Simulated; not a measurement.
Ca2SeS: results and run times by method

The system is a periodic cell of composition Ca2SeS. A run at the r²SCAN level (64 atoms, 1×1×1 shifted k mesh) finished in 8.4 s, on one NVIDIA GB300 GPU and 8 threads of an Arm Neoverse V2. Every run below took under ten seconds.

Cell: 64 atoms, space group P1, edges of 11.504 Å, angles of 90°, 23.79 Å³ per atom. Single point with forces, populations and analysis of states, run with an electronic-structure code. Settings: plane waves to 500 eV with PAW; a 1×1×1 shifted k mesh; no spin polarisation; symmetry off. r²SCAN took 8.4 s on one NVIDIA GB300 GPU and 8 threads of an Arm Neoverse V2. Result: gap 3.24 eV, largest force 0.032 eV/Å.

Starting cell: 64 atoms, space group P1, edges of 11.502 Å, angles of 90°, 23.77 Å³ per atom. Relaxation of the atoms and part of the cell, run with an electronic-structure code. Further output: populations. Settings: plane waves to 420 eV with PAW; a 1×1×1 shifted k mesh; no spin polarisation; symmetry off. PBEsol took 9.7 s on one NVIDIA GB300 GPU and 8 threads of an Arm Neoverse V2. Result: relaxed volume 23.79 Å³/atom, gap 2.70 eV.

The r²SCAN run was launched with:
    dft run in.yaml --threads 8 --pin off --max-ram 118750MiB --runs-dir r --events-out ev --progress --plain --backend cuda --devices 0,

Each time is the wall time of a single run on a host shared with other jobs, which makes it rough. Other jobs may have used the GPU too. The times of the program are those of a development build of December 2026. Gaps are read on the k mesh, which can miss the band edges. Results belong to these settings; their convergence is not shown here.
